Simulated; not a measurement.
# The cost of calculations on C3H11AsSi

C3H11AsSi has 16 atoms, and is taken here with a charge of −1 and with spin multiplicity 2. A run at the revPBE0-D3(BJ)-ATM/aug-cc-pVDZ level (231 basis functions) needed 3.3 min, on 4 threads of an Arm Neoverse V2. Every run below took under five minutes.

Neighbour distances include: Si–As 2.36 Å, C–As 1.98 Å, C–C 1.52 Å, Si–H 1.49 Å. Single points, run with an electronic-structure code. Settings: unrestricted. Each one ran with 4 threads of an Arm Neoverse V2.
- revPBE-D3(BJ) (def2-TZVP, 244 functions; density fitting): 20 s; energy −2646.04944 hartree
- revPBE0-D3(BJ)-ATM (aug-cc-pVDZ, 231 functions; also forces): 3.3 min; energy −2646.05204 hartree

No ratio is drawn from the two times, since the runs differ in settings.

The revPBE0-D3(BJ)-ATM/aug-cc-pVDZ run was launched with `dft run in.yaml --threads 4 --pin off --events-out ev --progress --plain --max-ram 11315MiB`.

Each time is the wall time of a single run on a host shared with other jobs, which makes it rough. The times of the program are those of a development build of December 2026. Unless noted, its times include a search for a lower state from other starts. The results hold for the settings shown, and need not be converged.
